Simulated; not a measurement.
# C8H9NO at 2 levels of theory: results, times and hardware

C8H9NO (SMILES CC(=O)c1ccccc1N) has 19 atoms, and is taken here as neutral and with spin multiplicity 1. A geometry optimisation at the PBE0-D4/def2-TZVP level (364 basis functions) needed 69 s, on 8 threads of an Intel Xeon Platinum 8259CL (Cascade Lake). Every run below took under five minutes.

Neighbour distances at the start include: C–O 1.25 Å, C–N 1.35 Å, C–C 1.39 to 1.52 Å, N–H 1.02 to 1.03 Å. Geometry optimisation, run with an electronic-structure code. Settings: def2-TZVP (364 functions). PBE0-D4 took 69 s on 8 threads of an Intel Xeon Platinum 8259CL (Cascade Lake). Result: energy −439.92878 hartree, dipole 1.69 D.

Neighbour distances at the start include: C–O 1.23 Å, C–N 1.35 Å, C–C 1.37 to 1.51 Å, N–H 1.00 to 1.01 Å. Geometry optimisation, computed with an electronic-structure code. Settings: def2-SVP (185 functions). PBE-D4 took 15 s on 8 threads of an Intel Xeon Platinum 8259CL (Cascade Lake). Result: energy −439.42699 hartree, dipole 1.40 D.

The PBE0-D4/def2-TZVP run was launched with `dft run input.yaml --threads 8 --pin off --max-ram 22528MiB --backend cpu --events-out ev --progress --plain --runs-dir out`.

Times are wall-clock times, each measured once on a host shared with other jobs, which makes it rough. The times of the program are those of a development build of December 2026. Unless noted, its times include a search for a lower state from other starts. Results belong to these settings; their convergence is not shown here.
